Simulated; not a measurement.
# C2H5NOSi: results and run times by method

C2H5NOSi (SMILES C=C1O[SiH]1N) has 10 atoms, and is taken here as neutral and with spin multiplicity 3, which need not be its ground state. A run at the HSE06/def2-TZVPP level (236 basis functions) took 9.5 s, on 4 threads of an Arm Neoverse V2. Every run below took under ten seconds.

Neighbour distances include: Si–O 1.68 Å, Si–N 1.68 Å, Si–C 1.77 Å, C–O 1.42 Å. Single points with forces, run with an electronic-structure code. Each one ran with 4 threads of an Arm Neoverse V2.

| Method | Basis | Energy (hartree) | Dipole (D) | Wall time | Notes |
| --- | --- | --- | --- | --- | --- |
| B3LYP-D3(BJ) | cc-pVDZ (99 functions) | −498.55204 | 2.49 | 3.3 s | unrestricted; density fitting |
| HSE06 | def2-TZVPP (236 functions) | −498.25844 | 2.36 | 9.5 s | restricted open-shell |

No ratio is drawn from the two times, since the runs differ in settings.

The HSE06/def2-TZVPP run was launched with `dft run in.yaml --threads 4 --pin off --events-out ev --progress --plain --max-ram 10444MiB`.

Each time is the wall time of a single run on a host shared with other jobs, which makes it rough. The program was a development build of December 2026, and later builds may differ in speed. Unless noted, its times include a search for a lower state from other starts. Results belong to these settings; their convergence is not shown here.
